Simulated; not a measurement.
# Rb2BrF3: results and run times by method

The system is a crystal of composition Rb2BrF3. A run at the r²SCAN level (6 atoms, 10×10×10 k mesh) finished in 7.7 min, on 1 thread of an Arm Neoverse V1. Every run below took under ten minutes.

Cell: 6 atoms, space group Immm, edges of 8.840 Å, angles of 154.1°, 151.8° and 38.7°, 23.80 Å³ per atom. Single points with forces, stress and populations, run with an electronic-structure code. Settings: a 10×10×10 k mesh; spin-polarised. Each one ran with 1 thread of an Arm Neoverse V1.
- PBE (plane waves to 420 eV with PAW; started from an earlier run; also bands on a path, DOS, Bader charges and fields on a grid): 4.6 min; no gap, pressure 0.0 GPa, largest force 0.004 eV/Å, net moment 0.60 μB
- r²SCAN (plane waves to 500 eV with PAW): 7.7 min; no gap, pressure −1.5 GPa, largest force 0.019 eV/Å, net moment 0.60 μB

No cost ratio is given, since the runs differ in settings.

The r²SCAN run was launched with `dft run input.yaml --threads 1 --pin off --max-ram 2560MiB --backend cpu --events-out ev --progress --plain --runs-dir out`.

Times are wall-clock times, each measured once on a host shared with other jobs, which makes it rough. The program was a development build of December 2026, and later builds may differ in speed. With spin, its times can include a search for a lower state. Some runs may not have reached the lowest state. The results hold for the settings shown, and need not be converged.
